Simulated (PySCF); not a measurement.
# C6H10B2F2: results and run times by method

C6H10B2F2 (SMILES C=C=CCB(C)CB(F)F) has 20 atoms, and is taken here as neutral and with spin multiplicity 1. An NMR calculation at the PBE0/6-31G* level (160 basis functions) needed 28 s in PySCF, on 1 thread of an Intel Xeon Platinum 8488C (Sapphire Rapids). Every run below took under a minute.

Neighbour distances: B–F 1.32 Å, C–C 1.29 to 1.51 Å, B–C 1.57 to 1.59 Å, C–H 1.08 to 1.10 Å. NMR calculations, run with PySCF 2.14.0 (with in-house routines). Settings: density fitting. Each one ran with 1 thread of an Intel Xeon Platinum 8488C (Sapphire Rapids).

| Method | Basis | Mean C shielding (ppm) | Mean H shielding (ppm) | HOMO–LUMO gap (eV) | Wall time |
| --- | --- | --- | --- | --- | --- |
| PBE0 | 6-31G* (160 functions) | 124.9 | 29.85 | 6.12 | 28 s |
| mPW1PW91 | def2-SVP (190 functions) | 122.3 | 29.36 | 6.12 | 33 s |

No ratio is drawn from the two times, since the runs differ in settings.

Each time is the wall time of a single run on a shared host, where other jobs can slow it. Results belong to these settings; their convergence is not shown here.
